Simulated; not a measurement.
Timings for CH4FGeSi: HF and r²SCAN

CH4FGeSi has 8 atoms, and is taken here as neutral and with spin multiplicity 2. A run at the r²SCAN-D4/def2-SVP level (98 basis functions) took 4.2 s, on 2 threads of an Intel Xeon Platinum 8259CL (Cascade Lake). Every run below took under ten seconds.

Neighbour distances: Ge–Si 2.49 Å, Ge–F 1.84 Å, Si–C 1.93 Å, C–H 1.09 Å. No bond of normal length joins CH3FGeSi and H, which come within 1.92 Å. Single points, run with an electronic-structure code. Settings: unrestricted. Each one ran with 2 threads of an Intel Xeon Platinum 8259CL (Cascade Lake).

Method     Basis                    Energy (hartree)  Wall time  Notes
r²SCAN-D4  def2-SVP (98 functions)  −2506.24308       4.2 s      no search from other starts
HF         STO-3G (41 functions)    −2474.98808       0.83 s

No ratio is drawn from the two times, since the runs differ in settings.

The r²SCAN-D4/def2-SVP run was launched with:
    dft run input.yaml --threads 2 --pin off --max-ram 4350MiB --events-out events.jsonl --progress --plain --runs-dir runs

Each time is the wall time of a single run on a shared host, where other jobs can slow it. The times of the program are those of a development build of December 2026. Unless noted, its times include a search for a lower state from other starts. The results hold for the settings shown, and need not be converged.
